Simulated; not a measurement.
# C4H7BrO2: results and run times by method

C4H7BrO2 (SMILES CC(CBr)OC=O) has 14 atoms, and is taken here as neutral and with spin multiplicity 1. A run at the CCSD(T)/def2-SVP level (151 basis functions) finished in 60 s, on 4 threads of an Arm Neoverse V1. Every run below took under five minutes.

Neighbour distances: C–Br 1.96 Å, C–O 1.20 to 1.45 Å, C–C 1.51 to 1.52 Å, C–H 1.10 to 1.11 Å. Single points, run with an electronic-structure code. Each run used 4 threads of an Arm Neoverse V1.

| Method | Basis | Energy (hartree) | Correlation energy (hartree) | Wall time | Notes |
| --- | --- | --- | --- | --- | --- |
| MP2 | def2-TZVPP (332 functions) | −2879.23623 | −1.41506 | 12 s | 15 frozen orbitals |
| CCSD(T) | def2-SVP (151 functions) | −2878.38231 | −1.23202 | 60 s | 15 frozen orbitals |

No cost ratio is given, since the runs differ in settings.

Another geometry was used too. Neighbour distances: C–Br 1.94 Å, C–O 1.19 to 1.44 Å, C–C 1.52 to 1.53 Å, C–H 1.09 to 1.10 Å. Single point, run with an electronic-structure code. Settings: def2-SVP (151 functions); no search from other starts. r²SCAN-D4 took 2.5 s on 4 threads of an Arm Neoverse V1. Result: energy −2880.53643 hartree.

The CCSD(T)/def2-SVP run was launched with `dft run input.yaml --threads 4 --pin off --max-ram 7830MiB --events-out events.jsonl --progress --plain --runs-dir runs`.

Times are wall-clock times, each measured once on a host shared with other jobs, which makes it rough. The times of the program are those of a development build of December 2026. Unless noted, its times include a search for a lower state from other starts. The results hold for the settings shown, and need not be converged.
